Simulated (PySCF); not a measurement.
# Timings for C2H11AsOSi2: KT3 and PBE0

C2H11AsOSi2 (SMILES CO[SiH2][As](C)[SiH3]) has 17 atoms, and is taken here as neutral and with spin multiplicity 1. An NMR calculation at the PBE0/pcSseg-1 level (195 basis functions) took 61 s in PySCF, on 1 thread of an Arm Neoverse N1.

Neighbour distances include: Si–As 2.32 Å, C–As 1.98 Å, Si–O 1.63 Å, C–O 1.39 Å. NMR calculation with field gradients, computed with PySCF 2.14.0 (with in-house routines). Settings: pcSseg-1 (195 functions); density fitting. PBE0 took 61 s on 1 thread of an Arm Neoverse N1. Result: mean C shielding 161.5 ppm, mean H shielding 28.33 ppm, HOMO–LUMO gap 6.52 eV.

Another geometry was used too. Neighbour distances include: Si–As 2.30 to 2.33 Å, C–As 1.98 Å, Si–O 1.63 Å, C–O 1.39 Å. NMR calculation with field gradients, run with PySCF 2.14.0 (with in-house routines). Settings: pcSseg-1 (195 functions); density fitting; continuum solvent, chloroform. KT3 took 22 s on 1 thread of an Intel Xeon Platinum 8581C (Emerald Rapids). Result: mean C shielding 157.4 ppm, mean H shielding 28.40 ppm, HOMO–LUMO gap 4.79 eV.

Each time is the wall time of a single run on a host shared with other jobs, which makes it rough. Results belong to these settings; their convergence is not shown here.
